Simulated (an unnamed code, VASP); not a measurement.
What r²SCAN cost for Cu2S

The system is a crystal of composition Cu2S. A relaxation of cell and atoms at the r²SCAN level (6 atoms, 6×6×6 k mesh) needed 1.9 min in the unnamed code, on 1 thread of an Arm Neoverse N1.

Starting cell: 6 atoms, space group Pn-3m, edges of 4.917 Å, angles of 90°, 19.81 Å³ per atom. Relaxation of cell and atoms, run with the unnamed code. Settings: plane waves to 500 eV with PAW; a 6×6×6 k mesh; no spin polarisation. r²SCAN took 1.9 min on 1 thread of an Arm Neoverse N1. Result: relaxed volume 19.69 Å³/atom, gap 1.66 eV.

Another cell: 12 atoms, space group Pn-3m, edges of 7.061 Å, angles of 60°, 20.74 Å³ per atom. Single point, computed with VASP 6.6.1. Settings: plane waves to 600 eV with PAW (Cu, S); a 6×6×6 k mesh; no spin polarisation; PBE+U (U = 4 eV on Cu). Result: gap 2.04 eV, pressure −1.0 GPa.

The r²SCAN run was launched with:
    dft run input.yaml --threads 1 --pin off --max-ram 2560MiB --backend cpu --events-out ev --progress --plain --runs-dir out

Times are wall-clock times, each measured once on a shared host, where other jobs can slow it. The unnamed code was a development build of December 2026, and later builds may differ in speed. Gaps are read on the k mesh, which can miss the band edges. Results belong to these settings; their convergence is not shown here.
